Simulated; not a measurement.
# Zn47O47 at 2 levels of theory: results, times and hardware

The system is a supercell of composition Zn47O47 with a charge of −1 per cell. A run at the HSE06 level (94 atoms, 1×1×1 shifted k mesh) finished in 74 s, on one NVIDIA GB200 GPU and 8 threads of an Arm Neoverse V2. Every run below took under five minutes.

Cell: 94 atoms, edges of 9.690, 11.189 and 10.429 Å, angles of 90°, 12.03 Å³ per atom. Single point with forces, populations and analysis of states, run with an electronic-structure code. Settings: plane waves to 420 eV with PAW; a 1×1×1 shifted k mesh; spin-polarised; symmetry off. HSE06 took 74 s on one NVIDIA GB200 GPU and 8 threads of an Arm Neoverse V2. Result: gap 1.21 eV, largest force 0.187 eV/Å, net moment 1.00 μB.

Starting cell: 94 atoms, edges of 9.690, 11.189 and 10.429 Å, angles of 90°, 12.03 Å³ per atom. Its atoms' positions may differ from those above. Relaxation of the atoms, computed with an electronic-structure code. Further output: populations. Settings: plane waves to 420 eV with PAW; a 1×1×1 shifted k mesh; spin-polarised; symmetry off. PBEsol took 7.3 s on one NVIDIA GB200 GPU and 8 threads of an Arm Neoverse V2. Result: gap 0.33 eV, net moment 1.00 μB.

The HSE06 run was launched with `dft run in.yaml --threads 8 --pin off --max-ram 118750MiB --runs-dir r --events-out ev --progress --plain --backend cuda --devices 0, --max-vram 170GiB`.

Each time is the wall time of a single run on a shared host, where other jobs can slow it. Other jobs may have used the GPU too. The times of the program are those of a development build of December 2026. With spin, its times can include a search for a lower state. Gaps lie between the cell's highest filled and lowest empty level on the k mesh. Results belong to these settings; their convergence is not shown here.
